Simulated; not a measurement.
How long does RPA@HF take for CH4CdOS?

CH4CdOS (SMILES C[S][Cd][OH]) has 8 atoms, and is taken here as neutral and with spin multiplicity 3, which need not be its ground state. A run at the RPA@HF/def2-TZVPD level (199 basis functions) needed 21 s, on 4 threads of an Arm Neoverse V2. Every run below took under five minutes.

Neighbour distances include: Cd–S 2.32 Å, Cd–O 1.97 Å, C–S 1.82 Å, O–H 0.96 Å. Single points, computed with an electronic-structure code. Settings: def2-TZVPD (199 functions); unrestricted; core potential. Each one ran with 4 threads of an Arm Neoverse V2.

Method   Energy (hartree)  Correlation energy (hartree)  Dipole (D)  Wall time  Notes
r²SCAN0  −681.54896        –                             6.12        70 s       also forces
RPA@HF   −680.41377        −1.01571                      –           21 s       11 frozen orbitals

No cost ratio is given, since the runs differ in settings.

The RPA@HF run was launched with:
    dft run in.yaml --threads 4 --pin off --events-out ev --progress --plain --max-ram 10444MiB

Times are wall-clock times, each measured once on a shared host, where other jobs can slow it. The times of the program are those of a development build of December 2026. Unless noted, its times include a search for a lower state from other starts. Results belong to these settings; their convergence is not shown here.
